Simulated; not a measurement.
# YbZnSn: results and run times by method

The system is a crystal of composition YbZnSn. A relaxation of cell and atoms at the r²SCAN level (6 atoms, 9×9×4 k mesh) finished in 60 s, on 8 threads of an Intel Xeon Platinum 8259CL (Cascade Lake). Every run below took under five minutes.

Starting cell: 6 atoms, space group P6_3mc, edges of 4.664, 4.664 and 7.501 Å, angles of 90°, 90° and 120°, 23.56 Å³ per atom. Relaxations of cell and atoms, computed with an electronic-structure code. Settings: a 9×9×4 k mesh; no spin polarisation.

| Method | Basis | Relaxed volume (Å³/atom) | Gap (eV) | Wall time | Hardware | Notes |
| --- | --- | --- | --- | --- | --- | --- |
| PBE | PAW, 420 eV | 23.37 | none | 42 s | 8 threads, Arm Neoverse V1 | also fields on a grid |
| PBEsol | PAW, 420 eV | 21.94 | none | 29 s | 8 threads, Intel Xeon Platinum 8259CL (Cascade Lake) | also fields on a grid |
| r²SCAN | PAW, 500 eV | 22.76 | none | 60 s | 8 threads, Intel Xeon Platinum 8259CL (Cascade Lake) |  |

No ratio to PBE is drawn for r²SCAN, since the runs differ in hardware and settings.

The r²SCAN run was launched with `dft run input.yaml --threads 8 --pin off --max-ram 14336MiB --backend cpu --events-out ev --progress --plain --runs-dir out`.

Each time is the wall time of a single run on a shared host, where other jobs can slow it. The program was a development build of December 2026, and later builds may differ in speed. Results belong to these settings; their convergence is not shown here.
